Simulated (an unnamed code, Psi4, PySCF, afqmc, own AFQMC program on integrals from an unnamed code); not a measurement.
# The cost of calculations on GaHCl2

GaHCl2 has 4 atoms, and is taken here as neutral and with spin multiplicity 1. A run at the CCSD(T)/def2-QZVPP level (259 basis functions) needed 5.5 s in the unnamed code, on one NVIDIA H100 GPU and 1 thread of an AMD EPYC 7R13 (Zen 3).

Neighbour distances: Ga–Cl 2.13 Å, Ga–H 1.55 Å. The geometry need not be a minimum. Single points, run with the unnamed code.

| Method | Basis | Energy (hartree) | Correlation energy (hartree) | HOMO–LUMO gap (eV) | Wall time | Hardware | Notes |
| --- | --- | --- | --- | --- | --- | --- | --- |
| PBE | cc-pVDZ (68 functions) | −2845.25825 | – | 5.22 | 4.5 s | 1 thread, Intel Xeon at 2.5 GHz |  |
| r²SCAN | cc-pVDZ (68 functions) | −2845.86135 | – | – | 3.6 s | 1 thread, Intel Xeon at 2.7 GHz |  |
| HF | cc-pVDZ (68 functions) | −2842.92161 | – | 13.53 | 3.6 s | 1 thread, Intel Xeon at 2.5 GHz |  |
| B3LYP | cc-pVDZ (68 functions) | −2846.01100 | – | – | 6.0 s | 1 thread, Intel Xeon at 2.5 GHz |  |
| PBE0 | cc-pVDZ (68 functions) | −2845.37914 | – | 7.41 | 3.3 s | 1 thread, Intel Xeon at 2.7 GHz |  |
| r²SCANh | cc-pVDZ (68 functions) | −2845.84951 | – | – | 9.0 s | 1 thread, Intel Xeon at 2.5 GHz |  |
| B2PLYP | cc-pVDZ (68 functions) | −2845.22463 | – | – | 8.1 s | 1 thread, Intel Xeon at 2.5 GHz | 24 frozen orbitals |
| MP2 | cc-pVDZ (68 functions) | −2843.26686 | −0.34539 | – | 2.7 s | 1 thread, Intel Xeon at 2.5 GHz | 19 frozen orbitals; density fitting |
| RPA@PBE | cc-pVDZ (68 functions) | −2843.42551 | −0.54150 | – | 7.0 s | 1 thread, Intel Xeon at 2.5 GHz | 24 frozen orbitals |
| MRCISD+Q(2,2) | cc-pVDZ (68 functions) | −2843.28354 | – | – | 20 s | 1 thread, Intel Xeon at 2.5 GHz | frozen core |
| SC-NEVPT2(2,2) | cc-pVDZ (68 functions) | −2843.24652 | – | – | 19 s | 1 thread, Intel Xeon at 2.5 GHz | frozen core |
| CCSD(T) | cc-pVDZ (68 functions) | −2843.28734 | −0.36573 | – | 2.2 s | 1 thread, Intel Xeon at 2.7 GHz | 24 frozen orbitals |
| CCSD(T) | def2-QZVPP (259 functions) | −2843.59338 | −0.55312 | – | 5.5 s | 1 × NVIDIA H100 + 1 thread, AMD EPYC 7R13 (Zen 3) | 24 frozen orbitals |
| BCCD(T) | cc-pVDZ (68 functions) | −2843.28739 | −0.36578 | – | 8.6 s | 1 thread, Intel Xeon at 2.5 GHz | 24 frozen orbitals |
| CCSDT(Q) | cc-pVDZ (68 functions) | −2843.28879 | −0.36717 | – | 88 s | 1 thread, Intel Xeon at 2.5 GHz | 24 frozen orbitals |

At the same numerical settings on the same kind of machine, SC-NEVPT2(2,2)/cc-pVDZ took about 4.2 times as long as PBE/cc-pVDZ, and CCSDT(Q)/cc-pVDZ about 19 times. No ratio to PBE/cc-pVDZ is drawn for some of the others, because of different hardware or settings or possibly different loads on the hosts. CCSDT(Q)/cc-pVDZ lies 1.45 millihartree below CCSD(T)/cc-pVDZ. A busy host probably lengthened the runs of MP2/cc-pVDZ, RPA@PBE/cc-pVDZ and BCCD(T)/cc-pVDZ.

The geometry is the same as above. Single point, run with afqmc (an in-house AFQMC program). Settings: cc-pVDZ (68 functions); 18 correlated electrons; integrals made beforehand. AFQMC/HF (phaseless, with the HF trial state; statistical error 1.90 millihartree) result: energy −2843.28696 hartree.

Another geometry was used too. Neighbour distances: Ga–Cl 2.13 Å, Ga–H 1.54 Å. Single points, computed with Psi4 1.11.

| Method | Basis | Energy (hartree) | Correlation energy (hartree) | HOMO–LUMO gap (eV) | Dipole (D) | Notes |
| --- | --- | --- | --- | --- | --- | --- |
| B3LYP | 6-31G* (75 functions) | −2845.72553 | – | 6.82 | 1.81 | Cartesian functions; also forces |
| DSD-PBEP86 | cc-pVDZ (68 functions) | −2844.37616 | – | – | – | 19 frozen orbitals; density fitting for correlation |
| MP3 | cc-pVDZ (68 functions) | −2843.29616 | −0.37457 | – | – | 19 frozen orbitals |

No ratio to B3LYP/6-31G* is drawn for DSD-PBEP86/cc-pVDZ or MP3/cc-pVDZ, since the runs differ in hardware and settings.

Neighbour distances: Ga–Cl 2.13 Å, Ga–H 1.54 Å. Single points, run with PySCF 2.14.0. Settings: def2-TZVPP (146 functions); density fitting. Each run used 1 thread of an Intel Xeon 6975P-C (Granite Rapids).

| Method | Energy (hartree) | HOMO–LUMO gap (eV) | Dipole (D) | Notes |
| --- | --- | --- | --- | --- |
| PBE-D4 | −2845.32215 | 5.24 | 1.58 |  |
| r²SCAN-D4 | −2845.92087 | 5.85 | 1.67 |  |
| B3LYP-D4 | −2846.07562 | 6.87 | 1.67 |  |
| PBE-QIDH | −2844.87514 | – | – | 24 frozen orbitals |

The CCSD(T)/def2-QZVPP run was launched with `dft run in.yaml --threads 1 --pin off --events-out ev --progress --plain --max-ram 24576MiB --backend cuda --devices 0, --max-vram 18GiB`.

Each time is the wall time of a single run on a shared host, where other jobs can slow it. Other jobs may have used the GPU too. The unnamed code was a development build of December 2026, and later builds may differ in speed. Unless noted, its times include a search for a lower state from other starts. The results hold for the settings shown, and need not be converged.
